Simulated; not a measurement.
# VHO2ClF: results and run times by method

VHO2ClF (SMILES [O]=[V]([OH])([F])[Cl]) has 6 atoms, and is taken here as neutral and with spin multiplicity 1. A run at the CCSD(T)/def2-TZVPP level (213 basis functions) needed 3.1 min, on 4 threads of an Arm Neoverse V1. Every run below took under five minutes.

Neighbour distances: V–Cl 2.15 Å, V–F 1.72 Å, V–O 1.55 to 1.74 Å, O–H 0.96 Å. Single points, computed with an electronic-structure code. Each one ran with 4 threads of an Arm Neoverse V1.

| Method | Basis | Energy (hartree) | Correlation energy (hartree) | HOMO–LUMO gap (eV) | Dipole (D) | Wall time | Notes |
| --- | --- | --- | --- | --- | --- | --- | --- |
| BLYP-D4 | def2-TZVPP (213 functions) | −1655.49745 | – | 3.63 | – | 2.4 s |  |
| revPBE-D4 | def2-TZVPP (213 functions) | −1655.21677 | – | 3.72 | – | 2.1 s |  |
| B97M-V | def2-TZVPP (213 functions) | −1655.00750 | – | 4.09 | – | 8.0 s |  |
| r²SCAN-D4 | def2-TZVPP (213 functions) | −1655.29263 | – | 4.03 | 2.31 | 6.0 s | also forces |
| HSE06-D4 | def2-TZVPP (213 functions) | −1654.78048 | – | 5.19 | – | 3.6 s |  |
| LC-ωPBE | def2-TZVPP (213 functions) | −1654.95291 | – | 10.96 | – | 2.9 s |  |
| PBE0-D4 | def2-TZVPP (213 functions) | −1654.80624 | – | 5.98 | – | 3.3 s |  |
| PBE-QIDH | def2-TZVPP (213 functions) | −1654.58223 | – | – | – | 8.0 s | 13 frozen orbitals |
| MP2 | def2-QZVPP (364 functions) | −1654.04556 | −1.69825 | – | – | 21 s | 13 frozen orbitals |
| RPA@PBE | def2-TZVPP (213 functions) | −1654.43696 | −2.25622 | – | – | 9.0 s | 13 frozen orbitals |
| CCSD(T) | def2-TZVPP (213 functions) | −1653.89529 | −1.58970 | – | – | 3.1 min | 13 frozen orbitals |

With matching settings and hardware, PBE-QIDH/def2-TZVPP took about 3.4 times as long as BLYP-D4/def2-TZVPP, RPA@PBE/def2-TZVPP about 3.8 times and CCSD(T)/def2-TZVPP about 79 times. No ratio to BLYP-D4/def2-TZVPP is drawn for r²SCAN-D4/def2-TZVPP or MP2/def2-QZVPP, since the runs differ in settings.

The CCSD(T)/def2-TZVPP run was launched with `dft run in.yaml --threads 4 --pin off --events-out ev --progress --plain --max-ram 10444MiB`.

Times are wall-clock times, each measured once on a shared host, where other jobs can slow it. The times of the program are those of a development build of December 2026. Unless noted, its times include a search for a lower state from other starts. The results hold for the settings shown, and need not be converged.
